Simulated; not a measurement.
# NaGe at 13 levels of theory: results, times and hardware

NaGe has 2 atoms, and is taken here with a charge of −1 and with spin multiplicity 1. A run at the CCSDT(Q)/aug-cc-pVDZ level (63 basis functions) needed 31 s, on 1 thread of an Intel Xeon Platinum 8488C (Sapphire Rapids). Every run below took under five minutes.

Neighbour distances: Na–Ge 2.82 Å. Single points, computed with an electronic-structure code. Hardware for each run: 1 thread of an Intel Xeon Platinum 8488C (Sapphire Rapids).

| Method | Basis | Energy (hartree) | Correlation energy (hartree) | Wall time | Notes |
| --- | --- | --- | --- | --- | --- |
| PBE | aug-cc-pVDZ (63 functions) | −2238.81265 | – | 27 s | unrestricted |
| B97M-V | aug-cc-pVDZ (63 functions) | −2238.80118 | – | 2.1 min | unrestricted |
| r²SCAN | aug-cc-pVDZ (63 functions) | −2239.19900 | – | 58 s | unrestricted |
| HF | aug-cc-pVDZ (63 functions) | −2237.18157 | – | 14 s | unrestricted |
| B3LYP | aug-cc-pVDZ (63 functions) | −2239.30359 | – | 50 s | unrestricted |
| PBE0 | aug-cc-pVDZ (63 functions) | −2238.87605 | – | 38 s | unrestricted |
| r²SCANh | aug-cc-pVDZ (63 functions) | −2239.18919 | – | 60 s | unrestricted |
| B2PLYP | aug-cc-pVDZ (63 functions) | −2238.69907 | – | 38 s | 19 frozen orbitals; unrestricted |
| MP2 | aug-cc-pVDZ (63 functions) | −2237.23479 | −0.05329 | 4.4 s | 19 frozen orbitals; unrestricted; no search from other starts; density fitting; also forces |
| RPA@PBE | aug-cc-pVDZ (63 functions) | −2237.31396 | −0.17857 | 32 s | 19 frozen orbitals; unrestricted |
| CCSD(T) | aug-cc-pVDZ (63 functions) | −2237.24655 | −0.12983 | 20 s | 19 frozen orbitals |
| CCSDT | 6-31G* (54 functions) | −2236.97168 | −0.12794 | 6.0 s | 19 frozen orbitals; unrestricted; no search from other starts |
| CCSDT(Q) | aug-cc-pVDZ (63 functions) | −2237.25355 | −0.13683 | 31 s | 19 frozen orbitals |

With matching settings and hardware, CCSDT(Q)/aug-cc-pVDZ took about 1.6 times as long as CCSD(T)/aug-cc-pVDZ. No ratio to CCSD(T)/aug-cc-pVDZ is drawn for CCSDT/6-31G*, since the runs differ in settings. The highest filled level lies above zero in at least one run, where the extra charge is then held only by the finite basis. ⟨S²⟩ of the unrestricted determinant reaches 1.94, against 0.00 for a pure spin state. CCSDT(Q)/aug-cc-pVDZ lies 7.00 millihartree below CCSD(T)/aug-cc-pVDZ.

The CCSDT(Q)/aug-cc-pVDZ run was launched with `dft run in.yaml --threads 1 --pin off --events-out ev --progress --plain --max-ram 2393MiB`.

Each time is the wall time of a single run on a shared host, where other jobs can slow it. The program was a development build of December 2026, and later builds may differ in speed. Unless noted, its times include a search for a lower state from other starts. Results belong to these settings; their convergence is not shown here.
